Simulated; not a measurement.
# What PBE and HSE06 cost for B64CP64

The system is a supercell of composition B64CP64 with a charge of −1 per cell. A run at the HSE06 level (129 atoms, 1×1×1 shifted k mesh) took 63 s, on one NVIDIA H100 GPU and 4 threads of an AMD EPYC 7R13 (Zen 3), building on an earlier run.

Cell: 129 atoms, edges of 12.864 Å, angles of 60°, 11.67 Å³ per atom. Single points with forces, computed with an electronic-structure code. Settings: spin-polarised; total moment held. Each run used one NVIDIA H100 GPU and 4 threads of an AMD EPYC 7R13 (Zen 3).

| Method | Basis | k mesh | Gap (eV) | Largest force (eV/Å) | Net moment (μB) | Wall time | Notes |
| --- | --- | --- | --- | --- | --- | --- | --- |
| PBE | PAW (an earlier set), 420 eV | 2×2×2 shifted | 0.41 | 0.337 | 1.00 | 30 s | started from an earlier run; also populations, field gradients and analysis of states |
| r²SCAN | PAW (an earlier set), 500 eV | 2×2×2 shifted | 0.71 | 0.515 | 1.00 | 13 s |  |
| HSE06 | PAW (an earlier set), 420 eV | 1×1×1 shifted | – | 0.283 | – | 63 s | started from an earlier run; also populations, field gradients and analysis of states |

No ratio to PBE is drawn for r²SCAN or HSE06, since the runs differ in settings. At one k point in this cell, the results of HSE06 may be off.

Each time is the wall time of a single run on a shared host, where other jobs can slow it. Other jobs may have used the GPU too. The times of the program are those of a development build of December 2026. With spin, its times can include a search for a lower state. Gaps lie between the cell's highest filled and lowest empty level on the k mesh. The results hold for the settings shown, and need not be converged.
